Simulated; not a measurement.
# The cost of calculations on Si2H3F2

Si2H3F2 (SMILES F[SiH][SiH2]F) has 7 atoms, and is taken here as neutral and with spin multiplicity 2. A run at the CCSD(T)/def2-TZVPP level (188 basis functions) took 37 s, on 4 threads of an AMD EPYC 9R45 (Zen 5).

Neighbour distances: Si–Si 2.35 Å, Si–F 1.60 to 1.61 Å, Si–H 1.48 to 1.49 Å. Single points, computed with an electronic-structure code. Settings: unrestricted. Each run used 4 threads of an AMD EPYC 9R45 (Zen 5).

| Method | Basis | Energy (hartree) | Correlation energy (hartree) | Dipole (D) | Wall time | Notes |
| --- | --- | --- | --- | --- | --- | --- |
| BLYP-D4 | def2-TZVPP (188 functions) | −780.64019 | – | – | 0.70 s |  |
| revPBE-D4 | def2-TZVPP (188 functions) | −780.46989 | – | – | 0.70 s |  |
| B97M-V | def2-TZVPP (188 functions) | −780.42622 | – | – | 2.4 s |  |
| r²SCAN-D4 | def2-TZVPP (188 functions) | −780.51689 | – | 0.29 | 1.5 s | also forces |
| HSE06-D4 | def2-TZVPP (188 functions) | −780.19493 | – | – | 1.1 s |  |
| PBE0-D4 | def2-TZVPP (188 functions) | −780.21651 | – | – | 1.0 s |  |
| r²SCAN0-D4 | def2-TZVPP (188 functions) | −780.48283 | – | – | 1.6 s |  |
| PBE-QIDH | def2-TZVPP (188 functions) | −780.01836 | – | – | 1.4 s | 12 frozen orbitals |
| MP2 | def2-QZVPP (344 functions) | −779.49586 | −0.78242 | – | 4.1 s | 12 frozen orbitals |
| RPA@PBE | def2-TZVPP (188 functions) | −779.79738 | −1.17514 | – | 1.2 s | 12 frozen orbitals |
| CCSD(T) | def2-TZVPP (188 functions) | −779.45483 | −0.76977 | – | 37 s | 12 frozen orbitals |

No ratio to BLYP-D4/def2-TZVPP is drawn for the higher levels, because of different settings or searches for a lower state.

The CCSD(T)/def2-TZVPP run was launched with `dft run in.yaml --threads 4 --pin off --events-out ev --progress --plain --max-ram 10444MiB`.

Times are wall-clock times, each measured once on a shared host, where other jobs can slow it. The program was a development build of December 2026, and later builds may differ in speed. Unless noted, its times include a search for a lower state from other starts. Results belong to these settings; their convergence is not shown here.
